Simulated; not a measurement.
Timings for ZnIn15O24: PBE, HSE06 and more

The system is a supercell of composition ZnIn15O24 with a charge of +1 per cell. A run at the HSE06 level (40 atoms, 1×1×1 shifted k mesh) took 2.6 min, on 8 threads of an AMD EPYC 7R43 (Zen 3), building on an earlier run.

Cell: 40 atoms, edges of 8.910 Å, angles of 109.5°, 13.61 Å³ per atom. Single points with forces, computed with an electronic-structure code. Settings: a 1×1×1 shifted k mesh; no spin polarisation. Each one ran with 8 threads of an AMD EPYC 7R43 (Zen 3).

Method  Basis                         Gap (eV)  Largest force (eV/Å)  Wall time  Notes
LDA     PAW (an earlier set), 420 eV  none      0.172                 8.2 s
PBE     PAW (an earlier set), 550 eV  none      0.013                 12 s
r²SCAN  PAW (an earlier set), 500 eV  none      0.072                 16 s
HSE06   PAW (an earlier set), 420 eV  0.43      0.206                 2.6 min    started from an earlier run; also populations and analysis of states

No ratio to PBE is drawn for r²SCAN or HSE06, since the runs differ in settings. HSE06 gives a gap of 0.43 eV where LDA gives none. At one k point in this cell, the results of HSE06 may be off.

The HSE06 run was launched with:
    dft run input.yaml --threads 8 --pin off --max-ram 18841MiB --backend cpu --events-out ev --progress --plain --runs-dir out

Each time is the wall time of a single run on a host shared with other jobs, which makes it rough. The times of the program are those of a development build of December 2026. Gaps lie between the cell's highest filled and lowest empty level on the k mesh. The 1×1×1 mesh is coarse, and a denser one would cost more. Results belong to these settings; their convergence is not shown here.
